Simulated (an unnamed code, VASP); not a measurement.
What PBE and HSE06 cost for WSeS

The system is a crystal of composition WSeS. A run at the HSE06 level (6 atoms, 6×6×2 k mesh) took 23 min in the unnamed code, on 1 thread of an Arm Neoverse V2.

Cell: 6 atoms, space group P6_3mc, edges of 3.254, 3.254 and 14.579 Å, angles of 90°, 90° and 120°, 22.27 Å³ per atom. Single points, computed with the unnamed code. Settings: no spin polarisation. Hardware for each run: 1 thread of an Arm Neoverse V2.

Method  Basis        k mesh   Gap (eV)  Pressure (GPa)  Largest force (eV/Å)  Wall time  Notes
PBE     PAW, 420 eV  12×12×2  1.45      –               –                     54 s       started from an earlier run; also bands on a path
r²SCAN  PAW, 500 eV  12×12×2  1.58      −1.9            0.334                 52 s       also forces and stress
HSE06   PAW, 420 eV  6×6×2    2.00      −3.8            0.569                 23 min     also forces, stress, bands on a path, DOS, populations and fields on a grid

No ratio to PBE is drawn for r²SCAN or HSE06, since the runs differ in settings.

Starting cell: 6 atoms, space group P6_3mc, edges of 3.260, 3.260 and 13.289 Å, angles of 90°, 90° and 120°, 20.39 Å³ per atom. Relaxations of cell and atoms, run with VASP 6.6.1. Settings: a 9×9×2 k mesh; no spin polarisation. Each one ran with 1 MPI rank on an Intel Xeon.

Method        Basis                      Relaxed volume (Å³/atom)  Gap (eV)
LDA           PAW (S, Se, W_sv), 500 eV  18.32                     0.89
r²SCAN+rVV10  PAW (S, Se, W_sv), 550 eV  19.31                     1.15

r²SCAN+rVV10 includes a first relaxation with PBE.

The HSE06 run was launched with:
    dft run input.yaml --threads 1 --pin off --max-ram 2560MiB --backend cpu --events-out ev --progress --plain --runs-dir out

Each time is the wall time of a single run on a host shared with other jobs, which makes it rough. The unnamed code was a development build of December 2026, and later builds may differ in speed. Gaps are read on the k mesh, which can miss the band edges. Results belong to these settings; their convergence is not shown here.
